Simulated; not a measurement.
# How long does HSE06 take for In32P31Cl?

The system is a supercell of composition In32P31Cl. A run at the HSE06 level (64 atoms, 1×1×1 shifted k mesh) needed 53 s, on one NVIDIA H100 GPU and 4 threads of an AMD EPYC 7R13 (Zen 3).

Cell: 64 atoms, edges of 11.756 Å, angles of 90°, 25.39 Å³ per atom. Single points with forces, populations and analysis of states, computed with an electronic-structure code. Settings: a 1×1×1 shifted k mesh; no spin polarisation; symmetry off. Each one ran with one NVIDIA H100 GPU and 4 threads of an AMD EPYC 7R13 (Zen 3).
- r²SCAN (plane waves to 500 eV with PAW): 12 s; gap 0.33 eV, largest force 0.116 eV/Å
- HSE06 (plane waves to 420 eV with PAW): 53 s; largest force 0.141 eV/Å

No ratio is drawn from the two times, since the runs differ in settings. At one k point in this cell, the results of HSE06 may be off.

The HSE06 run was launched with `dft run in.yaml --threads 4 --pin off --max-ram 61750MiB --runs-dir r --events-out ev --progress --plain --backend cuda --devices 0, --max-vram 37GiB`.

Each time is the wall time of a single run on a host shared with other jobs, which makes it rough. Other jobs may have used the GPU too. The times of the program are those of a development build of December 2026. Gaps lie between the cell's highest filled and lowest empty level on the k mesh. Results belong to these settings; their convergence is not shown here.
